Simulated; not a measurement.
# C7H20BN at 2 levels of theory: results, times and hardware

C7H20BN has 29 atoms, and is taken here with a charge of +1 and with spin multiplicity 2. A run at the PBE0-D4/def2-TZVP level (399 basis functions) took 54 s, on 4 threads of an Arm Neoverse N1, building on an earlier run.

Neighbour distances include: C–N 1.56 Å, B–N 1.59 Å, C–C 1.52 to 1.53 Å, B–C 1.57 Å. No bond of normal length joins C6H17BN and CH3, which come within 2.14 Å. Single points, computed with an electronic-structure code. Settings: def2-TZVP (399 functions); unrestricted; no search from other starts; started from an earlier run. Hardware for each run: 4 threads of an Arm Neoverse N1.

| Method | Energy (hartree) | Wall time |
| --- | --- | --- |
| PBE-D4 | −357.76638 | 24 s |
| PBE0-D4 | −357.83400 | 54 s |

No ratio is drawn from the two times, because of a start from an earlier run.

The PBE0-D4 run was launched with `dft run in.yaml --threads 4 --pin off --events-out ev --progress --plain --max-ram 6963MiB`.

Each time is the wall time of a single run on a host shared with other jobs, which makes it rough. The times of the program are those of a development build of December 2026. Results belong to these settings; their convergence is not shown here.
